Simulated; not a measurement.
# What PBEsol and r²SCAN cost for W3Te2Se2S2

The system is a crystal of composition W3Te2Se2S2. A run at the r²SCAN level (9 atoms, 9×9×1 k mesh) needed 2.2 min, on 2 threads of an Arm Neoverse N1.

Cell: 9 atoms, space group P3m1, edges of 3.348, 3.348 and 31.018 Å, angles of 90°, 90° and 120°, 33.46 Å³ per atom. Single points with forces, stress, Bader charges and fields on a grid, computed with an electronic-structure code. Settings: a 9×9×1 k mesh; no spin polarisation. Hardware for each run: 2 threads of an Arm Neoverse N1.

| Method | Basis | Gap (eV) | Pressure (GPa) | Largest force (eV/Å) | Wall time |
| --- | --- | --- | --- | --- | --- |
| PBEsol | PAW, 420 eV | 0.08 | −2.9 | 0.472 | 77 s |
| r²SCAN | PAW, 500 eV | 0.09 | −1.3 | 0.396 | 2.2 min |

No ratio is drawn from the two times, since the runs differ in settings.

The r²SCAN run was launched with `dft run input.yaml --threads 2 --pin off --max-ram 4096MiB --backend cpu --events-out ev --progress --plain --runs-dir out`.

Times are wall-clock times, each measured once on a shared host, where other jobs can slow it. The times of the program are those of a development build of December 2026. Gaps are read on the k mesh, which can miss the band edges. Results belong to these settings; their convergence is not shown here.
